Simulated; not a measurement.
# How long does CCSD(T) take for C2H7AlFN?

C2H7AlFN (SMILES [CH3][Al]([F])[CH2]N) has 12 atoms, and is taken here as neutral and with spin multiplicity 1. A run at the CCSD(T)/def2-TZVPP level (264 basis functions) finished in 2.9 min, on 4 threads of an Arm Neoverse V1. Every run below took under five minutes.

Neighbour distances include: Al–F 1.66 Å, Al–C 1.94 to 1.97 Å, C–N 1.47 Å, N–H 1.01 Å. Single points, run with an electronic-structure code. Hardware for each run: 4 threads of an Arm Neoverse V1.

| Method | Basis | Energy (hartree) | Correlation energy (hartree) | HOMO–LUMO gap (eV) | Dipole (D) | Wall time | Notes |
| --- | --- | --- | --- | --- | --- | --- | --- |
| BLYP-D4 | def2-TZVPP (264 functions) | −477.58084 | – | 3.54 | – | 1.9 s |  |
| revPBE-D4 | def2-TZVPP (264 functions) | −477.52393 | – | 3.63 | – | 2.1 s |  |
| B97M-V | def2-TZVPP (264 functions) | −477.53028 | – | 4.09 | – | 8.0 s |  |
| r²SCAN-D4 | def2-TZVPP (264 functions) | −477.48589 | – | 4.15 | 1.44 | 4.3 s | also forces |
| HSE06-D4 | def2-TZVPP (264 functions) | −477.24690 | – | 4.91 | – | 3.0 s |  |
| LC-ωPBE | def2-TZVPP (264 functions) | −477.41682 | – | 10.44 | – | 2.5 s |  |
| PBE0-D4 | def2-TZVPP (264 functions) | −477.26539 | – | 5.68 | – | 2.7 s |  |
| B2PLYP | def2-TZVPP (264 functions) | −477.34564 | – | – | – | 5.5 s | 9 frozen orbitals |
| MP2 | def2-QZVPP (508 functions) | −476.78268 | −0.96655 | – | – | 22 s | 9 frozen orbitals |
| RPA@PBE | def2-TZVPP (264 functions) | −477.19815 | −1.45478 | – | – | 6.5 s | 9 frozen orbitals |
| CCSD(T) | def2-TZVPP (264 functions) | −476.76589 | −0.96856 | – | – | 2.9 min | 9 frozen orbitals |

With matching settings and hardware, B2PLYP/def2-TZVPP took about 2.8 times as long as BLYP-D4/def2-TZVPP, RPA@PBE/def2-TZVPP about 3.3 times and CCSD(T)/def2-TZVPP about 90 times. No ratio to BLYP-D4/def2-TZVPP is drawn for r²SCAN-D4/def2-TZVPP or MP2/def2-QZVPP, since the runs differ in settings.

The CCSD(T)/def2-TZVPP run was launched with `dft run in.yaml --threads 4 --pin off --events-out ev --progress --plain --max-ram 10444MiB`.

Times are wall-clock times, each measured once on a shared host, where other jobs can slow it. The program was a development build of December 2026, and later builds may differ in speed. Unless noted, its times include a search for a lower state from other starts. Results belong to these settings; their convergence is not shown here.
